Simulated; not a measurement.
C3H3F5O: results and run times by method

C3H3F5O (SMILES FC(F)COC(F)(F)F) has 12 atoms, and is taken here as neutral and with spin multiplicity 1. A run at the CCSD(T)/def2-SVP level (141 basis functions) needed 56 s, on 4 threads of an Arm Neoverse V1.

Neighbour distances: C–F 1.31 to 1.35 Å, C–O 1.34 to 1.41 Å, C–C 1.51 Å, C–H 1.10 Å. Single points, computed with an electronic-structure code. Each run used 4 threads of an Arm Neoverse V1.

Method   Basis                       Energy (hartree)  Correlation energy (hartree)  Wall time  Notes
MP2      def2-TZVPP (321 functions)  −689.67443        −1.94990                      9.0 s      9 frozen orbitals
CCSD(T)  def2-SVP (141 functions)    −688.43665        −1.55852                      56 s       9 frozen orbitals

No cost ratio is given, since the runs differ in settings.

Another geometry was used too. Neighbour distances: C–F 1.32 to 1.35 Å, C–O 1.32 to 1.43 Å, C–C 1.53 Å, C–H 1.09 to 1.10 Å. Single point, computed with an electronic-structure code. Settings: def2-SVP (141 functions); no search from other starts. r²SCAN-D4 took 2.0 s on 4 threads of an Arm Neoverse V1. Result: energy −689.73549 hartree.

The CCSD(T)/def2-SVP run was launched with:
    dft run input.yaml --threads 4 --pin off --max-ram 7830MiB --events-out events.jsonl --progress --plain --runs-dir runs

Times are wall-clock times, each measured once on a host shared with other jobs, which makes it rough. The program was a development build of December 2026, and later builds may differ in speed. Unless noted, its times include a search for a lower state from other starts. Results belong to these settings; their convergence is not shown here.
